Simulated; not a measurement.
# What HF and r²SCAN cost for CH7GeMgS

CH7GeMgS has 11 atoms, and is taken here with a charge of +1 and with spin multiplicity 1. A run at the r²SCAN-D4/def2-SVP level (117 basis functions) needed 3.6 s, on 2 threads of an Intel Xeon at 2.7 GHz.

Neighbour distances include: Mg–Ge 2.70 Å, Ge–C 2.00 Å, Mg–S 2.61 Å, S–H 1.33 Å. Single points, run with an electronic-structure code. Each run used 2 threads of an Intel Xeon at 2.7 GHz.
- r²SCAN-D4 (def2-SVP, 117 functions; no search from other starts): 3.6 s; energy −2716.74115 hartree
- HF (STO-3G, 48 functions): 0.34 s; energy −2683.32666 hartree

No ratio is drawn from the two times, since the runs differ in settings.

The r²SCAN-D4/def2-SVP run was launched with `dft run input.yaml --threads 2 --pin off --max-ram 4350MiB --events-out events.jsonl --progress --plain --runs-dir runs`.

Times are wall-clock times, each measured once on a host shared with other jobs, which makes it rough. The times of the program are those of a development build of December 2026. Unless noted, its times include a search for a lower state from other starts. The results hold for the settings shown, and need not be converged.
